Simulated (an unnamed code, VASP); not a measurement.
Timings for Li31MgCl31: HSE06 and more

The system is a supercell of composition Li31MgCl31. A run at the HSE06 level (63 atoms, 1×1×1 shifted k mesh) finished in 17 s in the unnamed code, on one NVIDIA GB300 GPU and 8 threads of an Arm Neoverse V2.

Cell: 63 atoms, edges of 10.133 Å, angles of 90°, 16.51 Å³ per atom. Single points with forces, populations and analysis of states, computed with the unnamed code. Settings: a 1×1×1 shifted k mesh; no spin polarisation; symmetry off. Hardware for each run: one NVIDIA GB300 GPU and 8 threads of an Arm Neoverse V2.

Method  Basis        Gap (eV)  Largest force (eV/Å)  Wall time
r²SCAN  PAW, 500 eV  2.54      0.034                 4.5 s
HSE06   PAW, 420 eV  2.90      0.054                 17 s

No cost ratio is given, since the runs differ in settings.

Cell: 63 atoms, edges of 10.133 Å, angles of 90°, 16.51 Å³ per atom. Its atoms' positions may differ from those above. Single point with forces and stress, run with VASP 6.6.1. Settings: plane waves to 650 eV with PAW (Cl, Li_sv, Mg); a 1×1×1 shifted k mesh; no spin polarisation; symmetry off; PBEsol with 1 MPI rank on an AMD EPYC 7R13 (Zen 3). Result: gap 1.95 eV, pressure 0.0 GPa, largest force 0.013 eV/Å.

The HSE06 run was launched with:
    dft run in.yaml --threads 8 --pin off --max-ram 118750MiB --runs-dir r --events-out ev --progress --plain --backend cuda --devices 0,

Times are wall-clock times, each measured once on a shared host, where other jobs can slow it. Other jobs may have used the GPU too. The times of the unnamed code are those of a development build of December 2026. Gaps lie between the cell's highest filled and lowest empty level on the k mesh. Results belong to these settings; their convergence is not shown here.
